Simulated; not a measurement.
B2H4O2F2: results and run times by method

B2H4O2F2 (SMILES [OH+]=[BH-][OH+][BH-](F)F) has 10 atoms, and is taken here as neutral and with spin multiplicity 1. A run at the r²SCAN-D4/def2-SVP level (104 basis functions) finished in 1.9 s, on 2 threads of an Arm Neoverse V2. Every run below took under ten seconds.

Neighbour distances: B–F 1.35 Å, B–O 1.34 to 1.71 Å, O–H 0.96 Å, B–H 1.17 to 1.18 Å. Single points, run with an electronic-structure code. Hardware for each run: 2 threads of an Arm Neoverse V2.

Method     Basis                     Energy (hartree)  HOMO–LUMO gap (eV)  Wall time  Notes
r²SCAN-D4  def2-SVP (104 functions)  −401.95367        7.05                1.9 s      no search from other starts
HF         STO-3G (34 functions)     −395.04733        –                   0.14 s

No ratio is drawn from the two times, since the runs differ in settings.

The r²SCAN-D4/def2-SVP run was launched with:
    dft run input.yaml --threads 2 --pin off --max-ram 5220MiB --events-out events.jsonl --progress --plain --runs-dir runs

Each time is the wall time of a single run on a shared host, where other jobs can slow it. The times of the program are those of a development build of December 2026. Unless noted, its times include a search for a lower state from other starts. Results belong to these settings; their convergence is not shown here.
